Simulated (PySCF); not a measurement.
# C2H8BNO3Si at 2 levels of theory: results, times and hardware

C2H8BNO3Si (SMILES CC(=O)N[SiH2]B(O)O) has 16 atoms, and is taken here as neutral and with spin multiplicity 1. An NMR calculation at the PBE0/pcSseg-1 level (183 basis functions) took 33 s in PySCF, on 1 thread of an Arm Neoverse V2. Every run below took under a minute.

Neighbour distances include: Si–N 1.79 Å, B–Si 1.98 Å, C–O 1.22 Å, C–N 1.34 Å. NMR calculations, run with PySCF 2.14.0 (with in-house routines). Settings: pcSseg-1 (183 functions); density fitting. Each run used 1 thread of an Arm Neoverse V2.

| Method | Mean C shielding (ppm) | Mean H shielding (ppm) | HOMO–LUMO gap (eV) | Wall time | Notes |
| --- | --- | --- | --- | --- | --- |
| CAM-B3LYP | 79.3 | 27.54 | 10.21 | 31 s |  |
| PBE0 | 84.2 | 27.44 | 7.70 | 33 s | also field gradients and fields on a grid |

No cost ratio is given, since the runs differ in settings.

Times are wall-clock times, each measured once on a shared host, where other jobs can slow it. Results belong to these settings; their convergence is not shown here.
